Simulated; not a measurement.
# How long does r²SCAN take for C6H9FN?

C6H9FN (SMILES C#CC[N+](C)=CCF) has 17 atoms, and is taken here with a charge of +1 and with spin multiplicity 1. A run at the r²SCAN-D4/def2-SVP level (157 basis functions) took 1.8 s, on 4 threads of an Arm Neoverse V2.

Neighbour distances: C–F 1.36 Å, C–N 1.28 to 1.46 Å, C–C 1.20 to 1.48 Å, C–H 1.05 to 1.10 Å. Single points, computed with an electronic-structure code. Each run used 4 threads of an Arm Neoverse V2.

| Method | Basis | Energy (hartree) | Wall time | Notes |
| --- | --- | --- | --- | --- |
| r²SCAN-D4 | def2-SVP (157 functions) | −387.78570 | 1.8 s | no search from other starts |
| HF | STO-3G (49 functions) | −381.16089 | 0.18 s |  |

No cost ratio is given, since the runs differ in settings.

The r²SCAN-D4/def2-SVP run was launched with `dft run input.yaml --threads 4 --pin off --max-ram 7830MiB --events-out events.jsonl --progress --plain --runs-dir runs`.

Times are wall-clock times, each measured once on a host shared with other jobs, which makes it rough. The times of the program are those of a development build of December 2026. Unless noted, its times include a search for a lower state from other starts. Results belong to these settings; their convergence is not shown here.
